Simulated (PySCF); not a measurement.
# CHLaN: results and run times by method

CHLaN has 4 atoms, and is taken here with a charge of +3 and with spin multiplicity 1. A run at the CAM-B3LYP level (66 basis functions) needed 2.4 s in PySCF, on 2 threads of an Arm Neoverse V1, building on an earlier run. Every run below took under ten seconds.

Neighbour distances: La–N 2.37 Å, C–N 1.18 Å, C–H 1.12 Å. Single points with forces, computed with PySCF 2.14.0. Settings: La lcecp-1-SVP with ECP46, N def2-SVP, C def2-SVP, H def2-SVP (66 functions); density fitting; started from an earlier run. Each one ran with 2 threads of an Arm Neoverse V1.
- BLYP: 2.2 s; energy −123.64290 hartree, HOMO–LUMO gap 4.59 eV
- TPSS: 3.0 s; energy −123.72131 hartree, HOMO–LUMO gap 4.95 eV
- HF: 1.0 s; energy −122.82893 hartree, HOMO–LUMO gap 13.54 eV
- CAM-B3LYP: 2.4 s; energy −123.60546 hartree, HOMO–LUMO gap 9.39 eV

No ratio to BLYP is drawn for TPSS or CAM-B3LYP, because of a start from an earlier run.

The CAM-B3LYP run was launched with `OMP_NUM_THREADS=2 python run.py`.

Each time is the wall time of a single run on a shared host, where other jobs can slow it. The results hold for the settings shown, and need not be converged.
